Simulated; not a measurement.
# C5H11FSi: results and run times by method

C5H11FSi (SMILES FC1CCC([SiH3])C1) has 18 atoms, and is taken here as neutral and with spin multiplicity 1. A run at the CCSD(T)/def2-SVP level (157 basis functions) finished in 3.7 min, on 2 threads of an AMD EPYC (Zen 3). Every run below took under five minutes.

Neighbour distances include: Si–C 1.89 Å, C–F 1.39 Å, C–C 1.52 to 1.55 Å, Si–H 1.50 Å. Single points, run with an electronic-structure code. Hardware for each run: 2 threads of an AMD EPYC (Zen 3).

| Method | Basis | Energy (hartree) | Correlation energy (hartree) | Wall time | Notes |
| --- | --- | --- | --- | --- | --- |
| MP2 | def2-TZVPP (382 functions) | −585.46577 | −1.22874 | 65 s | 11 frozen orbitals |
| CCSD(T) | def2-SVP (157 functions) | −584.89520 | −1.09580 | 3.7 min | 11 frozen orbitals |

No cost ratio is given, since the runs differ in settings.

Another geometry was used too. Neighbour distances include: Si–C 1.90 Å, C–F 1.39 Å, C–C 1.53 to 1.54 Å, Si–H 1.46 to 1.47 Å. Single point, computed with an electronic-structure code. Settings: def2-SVP (157 functions); no search from other starts. r²SCAN-D4 took 11 s on 2 threads of an AMD EPYC (Zen 3). Result: energy −585.97890 hartree, HOMO–LUMO gap 7.75 eV.

The CCSD(T)/def2-SVP run was launched with `dft run input.yaml --threads 2 --pin off --max-ram 5220MiB --events-out events.jsonl --progress --plain --runs-dir runs`.

Each time is the wall time of a single run on a shared host, where other jobs can slow it. The times of the program are those of a development build of December 2026. Unless noted, its times include a search for a lower state from other starts. Results belong to these settings; their convergence is not shown here.
